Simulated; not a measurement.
# BSiF3: results and run times by method

BSiF3 (SMILES FB=[Si](F)F) has 5 atoms, and is taken here as neutral and with spin multiplicity 1. A run at the CCSD(T)/def2-TZVP level (161 basis functions) finished in 32 s, on 1 thread of an Intel Xeon 6975P-C (Granite Rapids).

Neighbour distances: Si–F 1.65 Å, B–Si 2.13 Å, B–F 1.28 Å. Single points, run with an electronic-structure code. Hardware for each run: 1 thread of an Intel Xeon 6975P-C (Granite Rapids).
- PBE0 (def2-TZVPD, 200 functions; also forces): 4.5 s; energy −613.66131 hartree, HOMO–LUMO gap 3.96 eV, dipole 2.63 D
- CCSD(T) (def2-TZVP, 161 functions; 9 frozen orbitals): 32 s; energy −613.14755 hartree, correlation energy −0.98580 hartree

No cost ratio is given, since the runs differ in settings.

Another geometry was used too. Neighbour distances: Si–F 1.61 Å, B–Si 1.86 Å, B–F 1.30 Å. Single point, computed with an electronic-structure code. Settings: def2-SVP (74 functions); no search from other starts. r²SCAN-D4 took 0.85 s on 1 thread of an Intel Xeon 6975P-C (Granite Rapids). Result: energy −613.40428 hartree, HOMO–LUMO gap 1.68 eV.

The CCSD(T)/def2-TZVP run was launched with `dft run input.yaml --threads 1 --pin off --max-ram 2610MiB --events-out events.jsonl --progress --plain --runs-dir runs`.

Times are wall-clock times, each measured once on a shared host, where other jobs can slow it. The times of the program are those of a development build of December 2026. Unless noted, its times include a search for a lower state from other starts. Results belong to these settings; their convergence is not shown here.
